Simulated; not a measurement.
# C5H11NO at 3 levels of theory: results, times and hardware

C5H11NO (SMILES COC1CCC1N) has 18 atoms, and is taken here as neutral and with spin multiplicity 1. A run at the CCSD(T)/def2-SVP level (153 basis functions) took 82 s, on 2 threads of an Arm Neoverse V2.

Neighbour distances include: C–O 1.41 Å, C–N 1.44 Å, C–C 1.55 to 1.57 Å, N–H 1.02 Å. Single points, run with an electronic-structure code. Each one ran with 2 threads of an Arm Neoverse V2.

| Method | Basis | Energy (hartree) | Correlation energy (hartree) | Wall time | Notes |
| --- | --- | --- | --- | --- | --- |
| MP2 | def2-TZVPP (371 functions) | −326.43451 | −1.30518 | 18 s | 7 frozen orbitals |
| CCSD(T) | def2-SVP (153 functions) | −325.92468 | −1.16223 | 82 s | 7 frozen orbitals |

No cost ratio is given, since the runs differ in settings.

Another geometry was used too. Neighbour distances include: C–O 1.40 to 1.41 Å, C–N 1.44 Å, C–C 1.54 to 1.56 Å, N–H 1.01 to 1.02 Å. Single point, computed with an electronic-structure code. Settings: def2-SVP (153 functions); no search from other starts. r²SCAN-D4 took 3.3 s on 2 threads of an Arm Neoverse V2. Result: energy −326.64667 hartree, HOMO–LUMO gap 6.42 eV.

The CCSD(T)/def2-SVP run was launched with `dft run input.yaml --threads 2 --pin off --max-ram 5220MiB --events-out events.jsonl --progress --plain --runs-dir runs`.

Times are wall-clock times, each measured once on a host shared with other jobs, which makes it rough. The times of the program are those of a development build of December 2026. Unless noted, its times include a search for a lower state from other starts. Results belong to these settings; their convergence is not shown here.
